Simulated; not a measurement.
# How long does PBE0 take for C6H12Ge?

C6H12Ge has 19 atoms, and is taken here as neutral and with spin multiplicity 3, which need not be its ground state. A run at the PBE0-D4/def2-TZVP level (306 basis functions) finished in 20 s, on 4 threads of an Arm Neoverse V2. Every run below took under a minute.

Neighbour distances: Ge–C 1.99 Å, C–C 1.35 to 1.49 Å, Ge–H 1.55 Å, C–H 1.10 to 1.11 Å. Single points, computed with an electronic-structure code. Settings: def2-TZVP (306 functions); unrestricted; no search from other starts. Each run used 4 threads of an Arm Neoverse V2.

| Method | Energy (hartree) | Wall time | Notes |
| --- | --- | --- | --- |
| PBE-D4 | −2312.11795 | 9.5 s | started from an earlier run |
| r²SCAN-D4 | −2312.60340 | 19 s | started from an earlier run |
| PBE0-D4 | −2312.20745 | 20 s |  |

No ratio to PBE-D4 is drawn for r²SCAN-D4 or PBE0-D4, because of different settings or a start from an earlier run.

The PBE0-D4 run was launched with `dft run in.yaml --threads 4 --pin off --events-out ev --progress --plain --max-ram 8704MiB`.

Each time is the wall time of a single run on a host shared with other jobs, which makes it rough. The times of the program are those of a development build of December 2026. Results belong to these settings; their convergence is not shown here.
